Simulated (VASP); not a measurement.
# How long does r²SCAN take for Na4TiO3?

The system is a crystal of composition Na4TiO3. A run at the r²SCAN level (8 atoms, 8×8×4 k mesh) needed 15 min in VASP, with 1 MPI rank on an Intel Xeon.

Cell: 8 atoms, space group P4/mmm, edges of 4.120, 4.120 and 7.527 Å, angles of 90°, 15.97 Å³ per atom. Single points with forces and stress, run with VASP 6.6.1. Settings: an 8×8×4 k mesh; no spin polarisation.
- PBE (plane waves to 520 eV with PAW (Na_pv, O, Ti_sv); also fields on a grid): 5.2 min with 1 MPI rank on an AMD EPYC 7R43 (Zen 3); no gap, pressure 0.3 GPa, largest force 0.004 eV/Å
- r²SCAN (plane waves to 660 eV with PAW (Na_pv, O, Ti_sv)): 15 min with 1 MPI rank on an Intel Xeon; gap 0.06 eV, pressure −2.1 GPa, largest force 0.139 eV/Å

No cost ratio is given, since the runs differ in hardware and settings. The time of r²SCAN includes a first step with PBE, which took 4.9 min.

Each step of the r²SCAN run was launched with `mpirun -np 1 vasp_std > vasp.out`.

Times are wall-clock times, each measured once on a shared host, where other jobs can slow it. Gaps are read on the k mesh, which can miss the band edges. The results hold for the settings shown, and need not be converged.
